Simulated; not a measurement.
# Sr8Zr7TiO24 at 2 levels of theory: results, times and hardware

The system is an interface cell of composition Sr8Zr7TiO24. A run at the HSE06 level (40 atoms, 4×4×1 k mesh) finished in 19 s, on one NVIDIA GB200 GPU and 8 threads of an Arm Neoverse V2. Every run below took under a minute.

Cell: 40 atoms, edges of 3.891, 3.891 and 33.675 Å, angles of 90°. Single point with forces, populations and analysis of states, computed with an electronic-structure code. Settings: plane waves to 420 eV with PAW; a 4×4×1 k mesh; no spin polarisation. HSE06 took 19 s on one NVIDIA GB200 GPU and 8 threads of an Arm Neoverse V2. Result: gap 3.43 eV, largest force 0.165 eV/Å.

Another structure of this composition, at the start: 40 atoms, edges of 3.891, 3.891 and 34.054 Å, angles of 90°. Relaxation of the atoms and part of the cell, run with an electronic-structure code. Further output: populations. Settings: plane waves to 420 eV with PAW; a 5×5×1 k mesh; no spin polarisation. PBEsol took 5.5 s on one NVIDIA GB200 GPU and 8 threads of an Arm Neoverse V2. Result: gap 1.95 eV.

The HSE06 run was launched with `dft run in.yaml --threads 8 --pin off --max-ram 118750MiB --runs-dir r --events-out ev --progress --plain --backend cuda --devices 0, --max-vram 170GiB`.

Each time is the wall time of a single run on a shared host, where other jobs can slow it. Other jobs may have used the GPU too. The times of the program are those of a development build of December 2026. Gaps lie between the cell's highest filled and lowest empty level on the k mesh. Results belong to these settings; their convergence is not shown here.
